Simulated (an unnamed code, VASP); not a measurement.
# Timings for LuHg: PBE, HSE06 and more

The system is a crystal of composition LuHg. A run at the HSE06 level (2 atoms, 4×4×4 k mesh) finished in 28 min in VASP, with 1 MPI rank on an Intel Xeon Platinum 8488C (Sapphire Rapids).

Cell: 2 atoms, space group Pm-3m, edges of 3.607 Å, angles of 90°, 23.46 Å³ per atom. Single points, computed with VASP 6.6.1. Settings: no spin polarisation.

| Method | Basis | k mesh | Gap (eV) | Pressure (GPa) | Wall time | Hardware | Notes |
| --- | --- | --- | --- | --- | --- | --- | --- |
| PBE | PAW (Hg, Lu), 520 eV | 7×7×7 | none | 3.1 | 18 s | 1 MPI rank, Intel Xeon Platinum 8488C (Sapphire Rapids) | also fields on a grid |
| r²SCAN | PAW (Hg, Lu), 660 eV | 5×5×5 | none | 1.2 | 53 s | 1 MPI rank, AMD EPYC (Zen 5) | also fields on a grid |
| HSE06 | PAW (Hg, Lu), 520 eV | 4×4×4 | none | 2.6 | 28 min | 1 MPI rank, Intel Xeon Platinum 8488C (Sapphire Rapids) |  |

No ratio to PBE is drawn for r²SCAN or HSE06, since the runs differ in hardware or settings. The times of r²SCAN and HSE06 include a first step with PBE, which took 10 s and 7.6 s.

The starting cell is the same as above. Relaxations of cell and atoms, run with the unnamed code. Settings: no spin polarisation. Hardware for each run: 1 thread of an Intel Xeon Platinum 8488C (Sapphire Rapids).

| Method | Basis | k mesh | Relaxed volume (Å³/atom) | Gap (eV) | Notes |
| --- | --- | --- | --- | --- | --- |
| PBEsol | PAW, 420 eV | 14×14×14 | 23.12 | none | also fields on a grid |
| r²SCAN | PAW, 500 eV | 12×12×12 | 23.67 | none |  |

Each step of the HSE06 run was launched with `mpirun -np 1 vasp_std > vasp.out`.

Times are wall-clock times, each measured once on a host shared with other jobs, which makes it rough. The unnamed code was a development build of December 2026. The results hold for the settings shown, and need not be converged.
